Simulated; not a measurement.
What PBE and r²SCAN cost for Cd2BiF

The system is a crystal of composition Cd2BiF. A run at the r²SCAN level (4 atoms, 10×10×6 k mesh) finished in 98 s, on 1 thread of an Arm Neoverse V2. Every run below took under five minutes.

Starting cell: 4 atoms, space group C2/m, edges of 4.737, 4.737 and 7.846 Å, angles of 108.1°, 108.1° and 50.3°, 31.81 Å³ per atom. Relaxation of cell and atoms, computed with an electronic-structure code. Settings: plane waves to 420 eV with PAW; a 6×6×4 k mesh; no spin polarisation. PBE took 2.8 min on 1 thread of an Arm Neoverse V2. Result: relaxed volume 33.58 Å³/atom, no gap.

Another cell: 4 atoms, edges of 4.676, 4.676 and 7.598 Å, angles of 108.2°, 108.2° and 59.8°, 33.50 Å³ per atom. Single point with forces and stress, computed with an electronic-structure code. Settings: plane waves to 500 eV with PAW; a 10×10×6 k mesh; no spin polarisation. r²SCAN took 98 s on 1 thread of an Arm Neoverse V2. Result: no gap, pressure −1.5 GPa, largest force 0.055 eV/Å.

The r²SCAN run was launched with:
    dft run input.yaml --threads 1 --pin off --max-ram 2560MiB --backend cpu --events-out ev --progress --plain --runs-dir out

Each time is the wall time of a single run on a host shared with other jobs, which makes it rough. The times of the program are those of a development build of December 2026. Results belong to these settings; their convergence is not shown here.
